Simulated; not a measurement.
# What r²SCAN and CCSD(T) cost for C2H4Si

C2H4Si (SMILES C=[C][SiH2+]) has 7 atoms, and is taken here with a charge of +1 and with spin multiplicity 2. A run at the CCSD(T)/def2-SVP level (66 basis functions) needed 14 s, on 1 thread of an AMD EPYC (Zen 3).

Neighbour distances: Si–C 1.77 Å, C–C 1.30 Å, Si–H 1.48 Å, C–H 1.10 Å. Single points, run with an electronic-structure code. Settings: unrestricted. Each run used 1 thread of an AMD EPYC (Zen 3).

| Method | Basis | Energy (hartree) | Correlation energy (hartree) | Wall time | Notes |
| --- | --- | --- | --- | --- | --- |
| MP2 | def2-TZVPP (160 functions) | −367.05245 | −0.37431 | 25 s | 7 frozen orbitals |
| CCSD(T) | def2-SVP (66 functions) | −366.85350 | −0.36662 | 14 s | 7 frozen orbitals |

No ratio is drawn from the two times, since the runs differ in settings.

Another geometry was used too. Neighbour distances: Si–C 1.80 Å, C–C 1.28 Å, Si–H 1.45 Å, C–H 1.09 Å. Single point, run with an electronic-structure code. Settings: def2-SVP (66 functions); unrestricted; no search from other starts. r²SCAN-D4 took 5.4 s on 1 thread of an AMD EPYC (Zen 3). Result: energy −367.47796 hartree.

The CCSD(T)/def2-SVP run was launched with `dft run input.yaml --threads 1 --pin off --max-ram 2610MiB --events-out events.jsonl --progress --plain --runs-dir runs`.

Each time is the wall time of a single run on a shared host, where other jobs can slow it. The times of the program are those of a development build of December 2026. Unless noted, its times include a search for a lower state from other starts. The results hold for the settings shown, and need not be converged.
